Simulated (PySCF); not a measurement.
How long does PBE0 take for C3H4ClF3O?

C3H4ClF3O (SMILES COC(F)(F)C(F)Cl) has 12 atoms, and is taken here as neutral and with spin multiplicity 1. An NMR calculation at the PBE0/pcSseg-2 level (351 basis functions) took 74 s in PySCF, on 1 thread of an Arm Neoverse V2. Every run below took under five minutes.

Neighbour distances include: C–Cl 1.76 Å, C–F 1.35 to 1.36 Å, C–O 1.34 to 1.43 Å, C–C 1.53 Å. NMR calculations, run with PySCF 2.14.0 (with in-house routines). Settings: pcSseg-2 (351 functions); density fitting. Each run used 1 thread of an Arm Neoverse V2.

Method   Mean C shielding (ppm)  Mean H shielding (ppm)  HOMO–LUMO gap (eV)  Wall time  Notes
KT3      87.3                    27.32                   6.96                76 s
B97-2    89.2                    27.40                   9.15                71 s
PBE0     89.3                    27.29                   9.47                74 s       also field gradients
ωB97X-D  89.3                    27.42                   13.21               1.8 min

On like hardware and at like settings, ωB97X-D took about 1.4 times as long as KT3. No ratio to KT3 is drawn for PBE0, since the runs differ in settings.

Each time is the wall time of a single run on a host shared with other jobs, which makes it rough. Results belong to these settings; their convergence is not shown here.
